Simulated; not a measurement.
Timings for AlB2H4F: r²SCAN, CCSD(T) and more

AlB2H4F has 8 atoms, and is taken here as neutral and with spin multiplicity 1. A run at the CCSD(T)/def2-TZVP level (154 basis functions) finished in 13 s, on 2 threads of an Intel Xeon Platinum 8488C (Sapphire Rapids). Every run below took under a minute.

Neighbour distances include: Al–F 1.67 Å, Al–B 2.14 to 2.39 Å, B–B 1.53 Å, Al–H 1.58 Å. Single points, computed with an electronic-structure code. Each run used 2 threads of an Intel Xeon Platinum 8488C (Sapphire Rapids).

Method   Basis                       Energy (hartree)  Correlation energy (hartree)  HOMO–LUMO gap (eV)  Dipole (D)  Wall time  Notes
PBE0     def2-TZVPD (193 functions)  −394.16373        –                             4.93                1.57        3.3 s      also forces
CCSD(T)  def2-TZVP (154 functions)   −393.71203        −0.59074                      –                   –           13 s       8 frozen orbitals

No cost ratio is given, since the runs differ in settings.

Another geometry was used too. Neighbour distances include: Al–F 1.66 Å, Al–B 2.16 to 2.26 Å, B–B 1.54 Å, Al–H 1.55 Å. Single point, run with an electronic-structure code. Settings: def2-SVP (80 functions); no search from other starts. r²SCAN-D4 took 0.77 s on 2 threads of an Intel Xeon Platinum 8488C (Sapphire Rapids). Result: energy −394.06339 hartree.

The CCSD(T)/def2-TZVP run was launched with:
    dft run input.yaml --threads 2 --pin off --max-ram 4350MiB --events-out events.jsonl --progress --plain --runs-dir runs

Each time is the wall time of a single run on a host shared with other jobs, which makes it rough. The times of the program are those of a development build of December 2026. Unless noted, its times include a search for a lower state from other starts. Results belong to these settings; their convergence is not shown here.
